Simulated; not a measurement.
# Timings for AlBr: PBE, MP2 and more

AlBr (SMILES [Al][Br]) has 2 atoms, and is taken here as neutral and with spin multiplicity 1. A geometry optimisation at the MP2/def2-TZVPP level (90 basis functions) took 8.7 s, on 1 thread of an Intel Xeon Platinum 8375C (Ice Lake). Every run below took under a minute.

Neighbour distances at the start: Al–Br 2.32 Å. Geometry optimisations, computed with an electronic-structure code.

| Method | Basis | Energy (hartree) | Correlation energy (hartree) | Dipole (D) | Wall time | Hardware | Notes |
| --- | --- | --- | --- | --- | --- | --- | --- |
| PBE-D4 | def2-TZVPP (90 functions) | −2816.12243 | – | 1.67 | 3.1 s | 2 threads, Arm Neoverse V1 |  |
| r²SCAN-D4 | def2-TZVPP (90 functions) | −2816.59563 | – | 1.51 | 6.7 s | 2 threads, Arm Neoverse V1 |  |
| B3LYP-D4 | def2-TZVPP (90 functions) | −2816.69784 | – | 1.91 | 4.6 s | 2 threads, Arm Neoverse V1 |  |
| B2PLYP | def2-TZVPP (90 functions) | −2816.14593 | – | – | 13 s | 2 threads, Arm Neoverse V1 | 14 frozen orbitals |
| MP2 | def2-TZVPP (90 functions) | −2814.72779 | −0.32600 | – | 8.7 s | 1 thread, Intel Xeon Platinum 8375C (Ice Lake) | 14 frozen orbitals |
| CCSD(T) | cc-pV(T+d)Z | −2814.75985 | −0.30673 | – | 47 s | 2 threads, Intel Xeon at 2.7 GHz | 14 frozen orbitals |

No ratio to PBE-D4/def2-TZVPP is drawn for the higher levels, because of different hardware or settings or possibly different numbers of steps.

The MP2/def2-TZVPP run was launched with `dft run input.yaml --threads 1 --pin off --max-ram 2560MiB --backend cpu --events-out ev --progress --plain --runs-dir out`.

Each time is the wall time of a single run on a host shared with other jobs, which makes it rough. The times of the program are those of a development build of December 2026. Unless noted, its times include a search for a lower state from other starts. Results belong to these settings; their convergence is not shown here.
